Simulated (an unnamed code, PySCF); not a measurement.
# C5H10Si2 at 4 levels of theory: results, times and hardware

C5H10Si2 (SMILES C=CC1C=C[SiH2][SiH2]1) has 17 atoms, and is taken here as neutral and with spin multiplicity 1. A run at the CCSD(T)/def2-SVP level (156 basis functions) needed 35 s in the unnamed code, on 4 threads of an Arm Neoverse V2.

Neighbour distances include: Si–Si 2.34 Å, Si–C 1.88 to 1.94 Å, C–C 1.34 to 1.51 Å, Si–H 1.49 to 1.50 Å. Single points, run with the unnamed code. Each run used 4 threads of an Arm Neoverse V2.
- MP2 (def2-TZVPP, 379 functions; 15 frozen orbitals): 14 s; energy −774.12625 hartree, correlation energy −1.05497 hartree
- CCSD(T) (def2-SVP, 156 functions; 15 frozen orbitals): 35 s; energy −773.63798 hartree, correlation energy −0.98209 hartree

No cost ratio is given, since the runs differ in settings.

Another geometry was used too. Neighbour distances include: Si–Si 2.30 Å, Si–C 1.88 to 1.94 Å, C–C 1.32 to 1.50 Å, Si–H 1.47 Å. NMR calculation with field gradients, computed with PySCF 2.14.0 (with in-house routines). Settings: pcSseg-1 (183 functions); density fitting; PBE0. Result: mean C shielding 65.4 ppm, mean H shielding 26.71 ppm, HOMO–LUMO gap 6.72 eV.

Another geometry was used too. Neighbour distances include: Si–Si 2.31 Å, Si–C 1.88 to 1.94 Å, C–C 1.32 to 1.50 Å, Si–H 1.47 Å. Single point, computed with the unnamed code. Settings: def2-SVP (156 functions); no search from other starts. r²SCAN-D4 took 2.5 s on 4 threads of an Arm Neoverse V2. Result: energy −774.98509 hartree.

The CCSD(T)/def2-SVP run was launched with `dft run input.yaml --threads 4 --pin off --max-ram 7830MiB --events-out events.jsonl --progress --plain --runs-dir runs`.

Times are wall-clock times, each measured once on a shared host, where other jobs can slow it. The times of the unnamed code are those of a development build of December 2026. Unless noted, its times include a search for a lower state from other starts. The results hold for the settings shown, and need not be converged.
